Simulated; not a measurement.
# Timings for C4H5NO2: r²SCAN, CCSD(T) and more

C4H5NO2 (SMILES COC1OC1C#N) has 12 atoms, and is taken here as neutral and with spin multiplicity 1. A run at the CCSD(T)/def2-SVP level (123 basis functions) needed 27 s, on 2 threads of an Arm Neoverse V2. Every run below took under a minute.

Neighbour distances: C–O 1.36 to 1.43 Å, C–N 1.16 Å, C–C 1.45 to 1.47 Å, C–H 1.10 to 1.11 Å. Single points, run with an electronic-structure code. Each one ran with 2 threads of an Arm Neoverse V2.
- MP2 (def2-TZVPP, 287 functions; 7 frozen orbitals): 9.9 s; energy −359.92062 hartree, correlation energy −1.29750 hartree
- CCSD(T) (def2-SVP, 123 functions; 7 frozen orbitals): 27 s; energy −359.32566 hartree, correlation energy −1.12416 hartree

No ratio is drawn from the two times, since the runs differ in settings.

Another geometry was used too. Neighbour distances: C–O 1.36 to 1.42 Å, C–N 1.14 Å, C–C 1.43 to 1.47 Å, C–H 1.09 Å. Single point, run with an electronic-structure code. Settings: def2-SVP (123 functions); no search from other starts. r²SCAN-D4 took 2.5 s on 2 threads of an Arm Neoverse V2. Result: energy −360.08076 hartree, HOMO–LUMO gap 6.43 eV.

The CCSD(T)/def2-SVP run was launched with `dft run input.yaml --threads 2 --pin off --max-ram 5220MiB --events-out events.jsonl --progress --plain --runs-dir runs`.

Times are wall-clock times, each measured once on a host shared with other jobs, which makes it rough. The program was a development build of December 2026, and later builds may differ in speed. Unless noted, its times include a search for a lower state from other starts. The results hold for the settings shown, and need not be converged.
